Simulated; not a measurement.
# Timings for C3H5CuN2S: PBE, PBE0 and more

C3H5CuN2S has 12 atoms, and is taken here as neutral and with spin multiplicity 3, which need not be its ground state. A run at the PBE0-D4/def2-TZVP level (267 basis functions) took 81 s, on 4 threads of an Arm Neoverse V2.

Neighbour distances include: Cu–S 2.14 Å, Cu–C 1.86 Å, C–N 1.37 to 1.38 Å, C–C 1.36 Å. Single points, computed with an electronic-structure code. Settings: def2-TZVP (267 functions); unrestricted; no search from other starts. Hardware for each run: 4 threads of an Arm Neoverse V2.
- PBE-D4 (started from an earlier run): 8.5 s; energy −2264.89755 hartree
- r²SCAN-D4 (started from an earlier run): 18 s; energy −2265.40699 hartree
- PBE0-D4: 81 s; energy −2264.91642 hartree

No ratio to PBE-D4 is drawn for r²SCAN-D4 or PBE0-D4, because of different settings or a start from an earlier run.

The PBE0-D4 run was launched with `dft run in.yaml --threads 4 --pin off --events-out ev --progress --plain --max-ram 4787MiB`.

Each time is the wall time of a single run on a shared host, where other jobs can slow it. The program was a development build of December 2026, and later builds may differ in speed. Results belong to these settings; their convergence is not shown here.
